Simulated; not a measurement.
# What r²SCANh and B3LYP cost for AlSiH4OCl2F

AlSiH4OCl2F has 10 atoms, and is taken here as neutral and with spin multiplicity 1. A geometry optimisation at the B3LYP-D4/def2-SVP level (120 basis functions) took 29 s, on 4 threads of an Arm Neoverse V2. Every run below took under five minutes.

Neighbour distances at the start include: Al–Cl 2.08 Å, Al–F 1.68 Å, Si–O 1.69 Å, Si–H 1.49 Å. No bond of normal length joins AlCl2F and SiH4O, which come within 2.12 Å. Geometry optimisation, computed with an electronic-structure code. Settings: def2-SVP (120 functions). B3LYP-D4 took 29 s on 4 threads of an Arm Neoverse V2. Result: energy −1629.57261 hartree, dipole 5.94 D.

Neighbour distances at the start include: Al–Cl 2.16 Å, Al–F 1.75 Å, Si–O 1.73 Å, Si–H 1.49 to 1.50 Å. No bond of normal length joins AlCl2F and SiH4O, which come within 2.18 Å. Geometry optimisation, computed with an electronic-structure code. Settings: 6-31G (78 functions); unrestricted. r²SCANh-D4 took 1.7 min on 2 threads of an AMD EPYC 7B13 (Zen 3). Result: energy −1629.67082 hartree, dipole 7.74 D.

The B3LYP-D4/def2-SVP run was launched with `dft run input.yaml --threads 4 --pin off --max-ram 5120MiB --backend cpu --events-out ev --progress --plain --runs-dir out`.

Each time is the wall time of a single run on a host shared with other jobs, which makes it rough. The program was a development build of December 2026, and later builds may differ in speed. Unless noted, its times include a search for a lower state from other starts. Results belong to these settings; their convergence is not shown here.
